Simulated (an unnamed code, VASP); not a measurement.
# The cost of calculations on Sr4Zr2Ti2O12

The system is an interface cell of composition Sr4Zr2Ti2O12. A run at the HSE06 level (20 atoms, 4×4×1 k mesh) finished in 38 s in the unnamed code, on 7 threads of an Arm Neoverse V2.

Cell: 20 atoms, edges of 3.891, 3.891 and 16.296 Å, angles of 90°. Single points with forces, populations and analysis of states, run with the unnamed code. Settings: a 4×4×1 k mesh; no spin polarisation. Each run used 7 threads of an Arm Neoverse V2.

| Method | Basis | Gap (eV) | Largest force (eV/Å) | Wall time |
| --- | --- | --- | --- | --- |
| r²SCAN | PAW, 500 eV | 2.30 | 0.068 | 4.1 s |
| HSE06 | PAW, 420 eV | 3.38 | 0.181 | 38 s |

No cost ratio is given, since the runs differ in settings.

The cell is the same as above. Single points with forces and stress, computed with VASP 6.6.1. Settings: no spin polarisation. Each run used 1 MPI rank on an AMD EPYC (Zen 5).

| Method | Basis | k mesh | Gap (eV) | Largest force (eV/Å) |
| --- | --- | --- | --- | --- |
| PBEsol | PAW (O, Sr_sv, Ti_sv, Zr_sv), 520 eV | 5×5×1 | 1.90 | 0.025 |
| r²SCAN | PAW (O, Sr_sv, Ti_sv, Zr_sv), 580 eV | 4×4×1 | 2.31 | 0.077 |

The HSE06 run was launched with `dft run in.yaml --threads 7 --pin off --max-ram 13300MiB --runs-dir r --events-out ev --progress --plain`.

Times are wall-clock times, each measured once on a host shared with other jobs, which makes it rough. The unnamed code was a development build of December 2026, and later builds may differ in speed. Gaps lie between the cell's highest filled and lowest empty level on the k mesh. The results hold for the settings shown, and need not be converged.
